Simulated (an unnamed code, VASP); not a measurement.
# How long does HSE06 take for Si4?

The system is an interface cell of composition Si4. A run at the HSE06 level (4 atoms, 4×3×4 k mesh) took 3.6 s in the unnamed code, on one NVIDIA GB300 GPU and 8 threads of an Arm Neoverse V2.

Cell: 4 atoms, edges of 3.868, 5.470 and 3.832 Å, angles of 90°. Single points with forces, populations and analysis of states, run with the unnamed code. Settings: a 4×3×4 k mesh; no spin polarisation. Each one ran with one NVIDIA GB300 GPU and 8 threads of an Arm Neoverse V2.
- r²SCAN (plane waves to 500 eV with PAW): 1.6 s; gap 0.82 eV, largest force 0.006 eV/Å
- HSE06 (plane waves to 420 eV with PAW): 3.6 s; gap 1.23 eV, largest force 0.005 eV/Å

No ratio is drawn from the two times, since the runs differ in settings.

The cell is the same as above. Single points with forces and stress, computed with VASP 6.6.1. Settings: no spin polarisation. Hardware for each run: 1 MPI rank on an AMD EPYC (Zen 5).
- PBEsol (plane waves to 400 eV with PAW (Si); 6×4×6 mesh): gap 0.49 eV, largest force 0.001 eV/Å
- r²SCAN (plane waves to 440 eV with PAW (Si); 4×3×4 mesh; also fields on a grid): gap 0.84 eV, largest force 0.006 eV/Å
- HSE06 (plane waves to 400 eV with PAW (Si); 4×3×4 mesh): gap 1.24 eV, largest force 0.006 eV/Å

Each step of the HSE06 (VASP) run was launched with `mpirun -np 1 vasp_std > vasp.out`.

Times are wall-clock times, each measured once on a host shared with other jobs, which makes it rough. Other jobs may have used the GPU too. The times of the unnamed code are those of a development build of December 2026. Gaps lie between the cell's highest filled and lowest empty level on the k mesh. Results belong to these settings; their convergence is not shown here.
